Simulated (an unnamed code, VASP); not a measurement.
# The cost of calculations on CuCl2

The system is a crystal of composition CuCl2. A run at the B3LYP level (3 atoms, 4×4×4 k mesh) finished in 56 s in the unnamed code, on one NVIDIA H100 GPU and 2 threads of an AMD EPYC 7R13 (Zen 3).

Cell: 3 atoms, space group I4/mmm, edges of 7.565 Å, angles of 145.3°, 145.3° and 49.9°, 46.50 Å³ per atom. Single points with forces and stress, run with the unnamed code. Settings: no spin polarisation.

| Method | Basis | k mesh | Gap (eV) | Pressure (GPa) | Wall time | Hardware | Notes |
| --- | --- | --- | --- | --- | --- | --- | --- |
| PBE | PAW, 420 eV | 8×8×8 | none | 0.3 | 5.9 s | 2 threads, Arm Neoverse V2 | also fields on a grid |
| r²SCAN | PAW, 500 eV | 5×5×5 | none | −0.3 | 2.6 s | 2 threads, Intel Xeon 6975P-C (Granite Rapids) |  |
| B3LYP | PAW, 420 eV | 4×4×4 | none | 0.7 | 56 s | 1 × NVIDIA H100 + 2 threads, AMD EPYC 7R13 (Zen 3) |  |
| PBE0 | PAW, 420 eV | 4×4×4 | none | −0.3 | 78 s | 1 × NVIDIA H100 + 2 threads, AMD EPYC 7R13 (Zen 3) |  |
| PBE0 | PAW, 420 eV | 6×6×6 | none | −0.2 | 3.4 min | 1 × NVIDIA H100 + 2 threads, AMD EPYC 7R13 (Zen 3) |  |
| PBEsol0 | PAW, 420 eV | 4×4×4 | none | −1.1 | 57 s | 1 × NVIDIA H100 + 2 threads, AMD EPYC 7R13 (Zen 3) |  |

No ratio to PBE is drawn for the higher levels, since the runs differ in hardware and settings.

The starting cell is the same as above. Relaxations of cell and atoms, run with VASP 6.6.1. Settings: plane waves to 600 eV with PAW (Cl, Cu); no spin polarisation.

| Method | k mesh | Relaxed volume (Å³/atom) | Gap (eV) | Hardware | Notes |
| --- | --- | --- | --- | --- | --- |
| PBEsol+U | 8×8×8 | 45.03 | none | 1 MPI rank, Intel Xeon Platinum 8375C (Ice Lake) | U = 4 eV on Cu |
| r²SCAN | 6×6×6 | 46.17 | none | 1 MPI rank, Intel Xeon 6975P-C (Granite Rapids) |  |

The r²SCAN (VASP) run was launched with `mpirun -np 1 vasp_std > vasp.out`.

Each time is the wall time of a single run on a shared host, where other jobs can slow it. Other jobs may have used the GPU too. The unnamed code was a development build of December 2026, and later builds may differ in speed. The 4×4×4 mesh is coarse, and a denser one would cost more. The results hold for the settings shown, and need not be converged.
